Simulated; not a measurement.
# ZrB: results and run times by method

The system is a crystal of composition ZrB. A run at the r²SCAN level (4 atoms, 12×12×12 k mesh) finished in 17 s, on 1 thread of an Arm Neoverse V2.

Cell: 4 atoms, space group R-3m, edges of 6.566 Å, angles of 28.1°, 13.91 Å³ per atom. Single points with forces and stress, run with an electronic-structure code. Settings: a 12×12×12 k mesh; no spin polarisation. Each run used 1 thread of an Arm Neoverse V2.

| Method | Basis | Gap (eV) | Pressure (GPa) | Largest force (eV/Å) | Wall time | Notes |
| --- | --- | --- | --- | --- | --- | --- |
| PBE | PAW, 420 eV | none | 0.0 | 0.007 | 61 s | also bands on a path, DOS, Bader charges, populations and fields on a grid |
| r²SCAN | PAW, 500 eV | none | 0.1 | 0.048 | 17 s |  |

No cost ratio is given, since the runs differ in settings.

The r²SCAN run was launched with `dft run input.yaml --threads 1 --pin off --max-ram 2560MiB --backend cpu --events-out ev --progress --plain --runs-dir out`.

Times are wall-clock times, each measured once on a shared host, where other jobs can slow it. The program was a development build of December 2026, and later builds may differ in speed. Results belong to these settings; their convergence is not shown here.
